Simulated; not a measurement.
# KC at 2 levels of theory: results, times and hardware

The system is a crystal of composition KC. A run at the r²SCAN level (16 atoms, 6×6×6 k mesh) finished in 2.6 min, on 1 thread of an Arm Neoverse V2. Every run below took under five minutes.

Cell: 16 atoms, space group I4_1/acd, edges of 9.020 Å, angles of 130.4°, 130.4° and 72.8°, 26.00 Å³ per atom. Single points with forces, stress, populations and field gradients, computed with an electronic-structure code. Settings: a 6×6×6 k mesh; no spin polarisation. Hardware for each run: 1 thread of an Arm Neoverse V2.

| Method | Basis | Gap (eV) | Pressure (GPa) | Largest force (eV/Å) | Wall time | Notes |
| --- | --- | --- | --- | --- | --- | --- |
| PBE | PAW, 550 eV | 3.28 | 0.7 | 0.007 | 1.7 min |  |
| r²SCAN | PAW, 500 eV | 3.50 | −0.1 | 0.592 | 2.6 min | also fields on a grid |

No ratio is drawn from the two times, since the runs differ in settings.

The r²SCAN run was launched with `dft run input.yaml --threads 1 --pin off --max-ram 3072MiB --backend cpu --events-out ev --progress --plain --runs-dir out`.

Each time is the wall time of a single run on a shared host, where other jobs can slow it. The program was a development build of December 2026, and later builds may differ in speed. Gaps are read on the k mesh, which can miss the band edges. Results belong to these settings; their convergence is not shown here.
